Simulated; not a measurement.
The cost of calculations on KSiHS

KSiHS (SMILES [SiH]1=[S+][K-]1) has 4 atoms, and is taken here as neutral and with spin multiplicity 3, which need not be its ground state. A run at the CCSD(T)/def2-TZVPP level (131 basis functions) needed 36 s, on 1 thread of an Intel Xeon 6975P-C (Granite Rapids). Every run below took under a minute.

Neighbour distances: K–S 2.97 Å, K–Si 3.29 Å, Si–S 2.09 Å, Si–H 1.52 Å. Single points, computed with an electronic-structure code. Settings: unrestricted. Each run used 1 thread of an Intel Xeon 6975P-C (Granite Rapids).

Method   Basis                       Energy (hartree)  Correlation energy (hartree)  Dipole (D)  Wall time  Notes
PBE0     def2-TZVPD (134 functions)  −1287.79603       –                             9.75        7.5 s      also forces
CCSD(T)  def2-TZVPP (131 functions)  −1286.71559       −0.48429                      –           36 s       15 frozen orbitals

No cost ratio is given, since the runs differ in settings.

The CCSD(T)/def2-TZVPP run was launched with:
    dft run input.yaml --threads 1 --pin off --max-ram 2610MiB --events-out events.jsonl --progress --plain --runs-dir runs

Each time is the wall time of a single run on a host shared with other jobs, which makes it rough. The program was a development build of December 2026, and later builds may differ in speed. Unless noted, its times include a search for a lower state from other starts. Results belong to these settings; their convergence is not shown here.
